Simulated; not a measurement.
How long does r²SCAN take for C6H6ClFO?

C6H6ClFO (SMILES FC(CCl)c1ccco1) has 15 atoms, and is taken here as neutral and with spin multiplicity 1. A run at the r²SCAN-D4/def2-SVP level (160 basis functions) took 2.6 s, on 4 threads of an Arm Neoverse V1. Every run below took under ten seconds.

Neighbour distances include: C–Cl 1.77 Å, C–F 1.39 Å, C–O 1.34 to 1.35 Å, C–C 1.36 to 1.53 Å. Single points, computed with an electronic-structure code. Each run used 4 threads of an Arm Neoverse V1.

Method     Basis                     Energy (hartree)  Wall time  Notes
r²SCAN-D4  def2-SVP (160 functions)  −866.79541        2.6 s      no search from other starts
HF         STO-3G (55 functions)     −854.35785        0.28 s

No cost ratio is given, since the runs differ in settings.

The r²SCAN-D4/def2-SVP run was launched with:
    dft run input.yaml --threads 4 --pin off --max-ram 7830MiB --events-out events.jsonl --progress --plain --runs-dir runs

Each time is the wall time of a single run on a host shared with other jobs, which makes it rough. The program was a development build of December 2026, and later builds may differ in speed. Unless noted, its times include a search for a lower state from other starts. The results hold for the settings shown, and need not be converged.
